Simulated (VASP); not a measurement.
# How long does r²SCAN take for ZnAl31O48?

The system is a supercell of composition ZnAl31O48 with a charge of +1 per cell. A run at the r²SCAN level (80 atoms, 1×1×1 k mesh) took 5.1 min in VASP, on one NVIDIA H100 GPU and 1 MPI rank on an AMD EPYC 7R13 (Zen 3).

Cell: 80 atoms, edges of 10.361 Å, angles of 55.3°, 8.76 Å³ per atom. Single points with forces, stress and fields on a grid, run with VASP 6.6.1. Settings: a 1×1×1 k mesh; no spin polarisation.

| Method | Basis | Gap (eV) | Largest force (eV/Å) | Wall time | Hardware |
| --- | --- | --- | --- | --- | --- |
| PBE | PAW (Al, O, Zn), 520 eV | none | 0.073 | 15 min | 1 MPI rank, Intel Xeon Platinum 8488C (Sapphire Rapids) |
| r²SCAN | PAW (Al, O, Zn), 580 eV | none | 0.066 | 5.1 min | 1 × NVIDIA H100 + 1 MPI rank, AMD EPYC 7R13 (Zen 3) |

No ratio is drawn from the two times, since the runs differ in hardware and settings. The time of r²SCAN includes a first step with PBE, which took 85 s. A busy host probably lengthened the run of r²SCAN.

Each step of the r²SCAN run was launched with `mpirun -np 1 vasp_gam > vasp.out`.

Times are wall-clock times, each measured once on a host shared with other jobs, which makes it rough. Other jobs may have used the GPU too. The 1×1×1 mesh is coarse, and a denser one would cost more. The results hold for the settings shown, and need not be converged.
